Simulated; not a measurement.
# CH3F2GaSe at 2 levels of theory: results, times and hardware

CH3F2GaSe (SMILES [F][Ga]([F])[CH2][SeH]) has 8 atoms, and is taken here as neutral and with spin multiplicity 3, which need not be its ground state. A run at the revPBE0/def2-TZVP level (207 basis functions) took 16 s, on 4 threads of an Arm Neoverse V2. Every run below took under a minute.

Neighbour distances include: Ga–F 1.74 to 1.75 Å, C–Se 1.97 Å, Ga–C 1.93 Å, Se–H 1.47 Å. Single point with forces, computed with an electronic-structure code. Settings: def2-TZVP (207 functions); unrestricted. revPBE0 took 16 s on 4 threads of an Arm Neoverse V2. Result: energy −4565.62996 hartree, dipole 4.71 D.

Another geometry was used too. Neighbour distances include: C–Se 1.92 Å, Ga–F 1.76 to 1.77 Å, Ga–C 2.09 Å, Se–H 1.45 Å. Single point, run with an electronic-structure code. Settings: def2-SVP (121 functions); unrestricted; no search from other starts. r²SCAN-D4 took 7.8 s on 2 threads of an Arm Neoverse V1. Result: energy −4565.09501 hartree.

The revPBE0/def2-TZVP run was launched with `dft run in.yaml --threads 4 --pin off --events-out ev --progress --plain --max-ram 10444MiB`.

Times are wall-clock times, each measured once on a host shared with other jobs, which makes it rough. The program was a development build of December 2026, and later builds may differ in speed. Unless noted, its times include a search for a lower state from other starts. Results belong to these settings; their convergence is not shown here.
